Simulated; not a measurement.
# The cost of calculations on MgSi63C63

The system is a supercell of composition MgSi63C63 with a charge of −2 per cell. A run at the HSE06 level (127 atoms, 1×1×1 shifted k mesh) took 53 s, on one NVIDIA H100 GPU and 4 threads of an AMD EPYC 7R13 (Zen 3), building on an earlier run. Every run below took under a minute.

Cell: 127 atoms, edges of 12.388 Å, angles of 60°, 10.58 Å³ per atom. Single points with forces, computed with an electronic-structure code. Settings: no spin polarisation. Hardware for each run: one NVIDIA H100 GPU and 4 threads of an AMD EPYC 7R13 (Zen 3).
- PBE (plane waves to 420 eV with PAW (an earlier set); 2×2×2 shifted mesh; started from an earlier run; also populations and analysis of states): 35 s; no gap, largest force 0.412 eV/Å
- r²SCAN (plane waves to 500 eV with PAW (an earlier set); 2×2×2 shifted mesh): 13 s; no gap, largest force 0.450 eV/Å
- HSE06 (plane waves to 420 eV with PAW (an earlier set); 1×1×1 shifted mesh; started from an earlier run; also populations and analysis of states): 53 s; largest force 0.257 eV/Å

No ratio to PBE is drawn for r²SCAN or HSE06, since the runs differ in settings. At one k point in this cell, the results of HSE06 may be off.

Each time is the wall time of a single run on a shared host, where other jobs can slow it. Other jobs may have used the GPU too. The program was a development build of December 2026, and later builds may differ in speed. Results belong to these settings; their convergence is not shown here.
